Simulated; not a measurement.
# The cost of calculations on Na2Li3

Na2Li3 has 5 atoms, and is taken here with a charge of +1 and with spin multiplicity 1. A run at the CCSD(T)/def2-TZVPP level (121 basis functions) took 7.5 s, on 4 threads of an Arm Neoverse V2, building on an earlier run. Every run below took under ten seconds.

Neighbour distances: Na–Li 3.02 to 3.33 Å, Li–Li 3.13 Å. Single points, run with an electronic-structure code. Settings: no search from other starts; started from an earlier run. Hardware for each run: 4 threads of an Arm Neoverse V2.

| Method | Basis | Energy (hartree) | Correlation energy (hartree) | HOMO–LUMO gap (eV) | Wall time | Notes |
| --- | --- | --- | --- | --- | --- | --- |
| PBE | def2-TZVP (106 functions) | −346.66773 | – | 1.20 | 0.90 s | also forces |
| r²SCAN | def2-TZVP (106 functions) | −346.88225 | – | 1.38 | 1.6 s |  |
| CAM-B3LYP | def2-TZVP (106 functions) | −346.90382 | – | 3.82 | 0.95 s |  |
| PBE0 | def2-TZVP (106 functions) | −346.70980 | – | 2.24 | 0.85 s |  |
| ωB97M-V | def2-TZVP (106 functions) | −346.89787 | – | 4.54 | 3.6 s |  |
| CCSD(T) | def2-TZVPP (121 functions) | −346.41728 | −0.51072 | – | 7.5 s | 2 frozen orbitals |

No ratio to PBE/def2-TZVP is drawn for the higher levels, since the runs differ in settings.

The CCSD(T)/def2-TZVPP run was launched with `dft run in.yaml --threads 4 --pin off --events-out ev --progress --plain --max-ram 3916MiB`.

Each time is the wall time of a single run on a shared host, where other jobs can slow it. The program was a development build of December 2026, and later builds may differ in speed. Results belong to these settings; their convergence is not shown here.
